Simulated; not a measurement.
# How long does r²SCAN take for GaSi2H4Cl?

GaSi2H4Cl has 8 atoms, and is taken here as neutral and with spin multiplicity 1. A run at the r²SCAN-D4/def2-SVP level (106 basis functions) finished in 1.1 s, on 2 threads of an Intel Xeon 6975P-C (Granite Rapids). Every run below took under ten seconds.

Neighbour distances include: Ga–Cl 2.45 Å, Ga–Si 2.79 Å, Si–Cl 2.28 Å, Si–Si 2.31 Å. Single points, computed with an electronic-structure code. Hardware for each run: 2 threads of an Intel Xeon 6975P-C (Granite Rapids).

| Method | Basis | Energy (hartree) | HOMO–LUMO gap (eV) | Wall time | Notes |
| --- | --- | --- | --- | --- | --- |
| r²SCAN-D4 | def2-SVP (106 functions) | −2965.79094 | 3.03 | 1.1 s | no search from other starts |
| HF | STO-3G (49 functions) | −2928.94559 | – | 0.66 s |  |

No cost ratio is given, since the runs differ in settings.

The r²SCAN-D4/def2-SVP run was launched with `dft run input.yaml --threads 2 --pin off --max-ram 4350MiB --events-out events.jsonl --progress --plain --runs-dir runs`.

Times are wall-clock times, each measured once on a shared host, where other jobs can slow it. The program was a development build of December 2026, and later builds may differ in speed. Unless noted, its times include a search for a lower state from other starts. The results hold for the settings shown, and need not be converged.
